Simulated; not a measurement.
# The cost of calculations on C5H2F3N

C5H2F3N (SMILES C#CC(C#N)C(F)(F)F) has 11 atoms, and is taken here as neutral and with spin multiplicity 1. A run at the CCSD(T)/def2-SVP level (136 basis functions) needed 71 s, on 2 threads of an Arm Neoverse V2.

Neighbour distances: C–F 1.33 to 1.34 Å, C–N 1.16 Å, C–C 1.21 to 1.55 Å, C–H 1.07 to 1.11 Å. Single points, computed with an electronic-structure code. Each run used 2 threads of an Arm Neoverse V2.

| Method | Basis | Energy (hartree) | Correlation energy (hartree) | Wall time | Notes |
| --- | --- | --- | --- | --- | --- |
| MP2 | def2-TZVPP (307 functions) | −545.10963 | −1.69084 | 17 s | 9 frozen orbitals |
| CCSD(T) | def2-SVP (136 functions) | −544.17476 | −1.40918 | 71 s | 9 frozen orbitals |

No cost ratio is given, since the runs differ in settings.

Another geometry was used too. Neighbour distances: C–F 1.33 to 1.34 Å, C–N 1.14 Å, C–C 1.20 to 1.54 Å, C–H 1.05 to 1.10 Å. Single point, run with an electronic-structure code. Settings: def2-SVP (136 functions); no search from other starts. r²SCAN-D4 took 3.0 s on 2 threads of an Arm Neoverse V2. Result: energy −545.23888 hartree, HOMO–LUMO gap 6.84 eV.

The CCSD(T)/def2-SVP run was launched with `dft run input.yaml --threads 2 --pin off --max-ram 5220MiB --events-out events.jsonl --progress --plain --runs-dir runs`.

Each time is the wall time of a single run on a shared host, where other jobs can slow it. The program was a development build of December 2026, and later builds may differ in speed. Unless noted, its times include a search for a lower state from other starts. The results hold for the settings shown, and need not be converged.
